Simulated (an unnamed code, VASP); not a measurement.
In4Ga11N15: results and run times by method

The system is an interface cell of composition In4Ga11N15. A run at the HSE06 level (30 atoms, 4×4×1 k mesh) needed 23 s in the unnamed code, on one NVIDIA GB200 GPU and 8 threads of an Arm Neoverse V2.

Cell: 30 atoms, edges of 3.181, 3.181 and 40.901 Å, angles of 90°, 90° and 120°. Single points with forces, populations and analysis of states, run with the unnamed code. Settings: a 4×4×1 k mesh; no spin polarisation. Each one ran with one NVIDIA GB200 GPU and 8 threads of an Arm Neoverse V2.

Method  Basis        Gap (eV)  Largest force (eV/Å)  Wall time
r²SCAN  PAW, 500 eV  none      0.131                 2.2 s
HSE06   PAW, 420 eV  0.05      0.341                 23 s

No ratio is drawn from the two times, since the runs differ in settings.

The cell is the same as above. Single points with forces and stress, computed with VASP 6.6.1. Settings: no spin polarisation.

Method  Basis                        k mesh  Gap (eV)  Largest force (eV/Å)  Hardware
PBEsol  PAW (Ga_d, In_d, N), 520 eV  6×6×1   none      0.031                 1 MPI rank, Intel Xeon (Emerald Rapids)
r²SCAN  PAW (Ga_d, In_d, N), 580 eV  4×4×1   none      0.146                 1 MPI rank, AMD EPYC 7R13 (Zen 3)

The HSE06 run was launched with:
    dft run in.yaml --threads 8 --pin off --max-ram 118750MiB --runs-dir r --events-out ev --progress --plain --backend cuda --devices 0, --max-vram 170GiB

Each time is the wall time of a single run on a host shared with other jobs, which makes it rough. Other jobs may have used the GPU too. The unnamed code was a development build of December 2026, and later builds may differ in speed. Gaps lie between the cell's highest filled and lowest empty level on the k mesh. The 4×4×1 mesh is coarse, and a denser one would cost more. The results hold for the settings shown, and need not be converged.
